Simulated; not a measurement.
What PBE and HSE06 cost for Al7P8H24

Al7P8H24 has 39 atoms, and is taken here with a charge of +2 and with spin multiplicity 2. A run at the HSE06-D4/def2-TZVP level (699 basis functions) needed 20 s, on one NVIDIA H100 GPU and 2 threads of an AMD EPYC 7R13 (Zen 3), building on an earlier run.

Neighbour distances: Al–P 2.34 to 2.48 Å, P–H 1.42 to 1.43 Å, Al–H 1.58 to 1.59 Å. Single points, computed with an electronic-structure code. Settings: unrestricted; no search from other starts. Hardware for each run: one NVIDIA H100 GPU and 2 threads of an AMD EPYC 7R13 (Zen 3).

Method        Basis                      Energy (hartree)  Wall time  Notes
PBE-D4        def2-TZVP (699 functions)  −4439.87866       15 s       density fitting; started from an earlier run
r²SCAN+rVV10  6-31G* (318 functions)     −4440.95211       29 s       also forces
HSE06-D4      def2-TZVP (699 functions)  −4440.18552       20 s       density fitting; started from an earlier run
PBE0-D4       def2-TZVP (699 functions)  −4440.28524       39 s       density fitting

No ratio to PBE-D4/def2-TZVP is drawn for r²SCAN+rVV10/6-31G*, HSE06-D4/def2-TZVP or PBE0-D4/def2-TZVP, because of different settings or a start from an earlier run.

The HSE06-D4/def2-TZVP run was launched with:
    dft run in.yaml --threads 2 --pin off --events-out ev --progress --plain --max-ram 32768MiB --backend cuda --devices 0, --max-vram 18GiB

Each time is the wall time of a single run on a host shared with other jobs, which makes it rough. Other jobs may have used the GPU too. The program was a development build of December 2026, and later builds may differ in speed. Results belong to these settings; their convergence is not shown here.
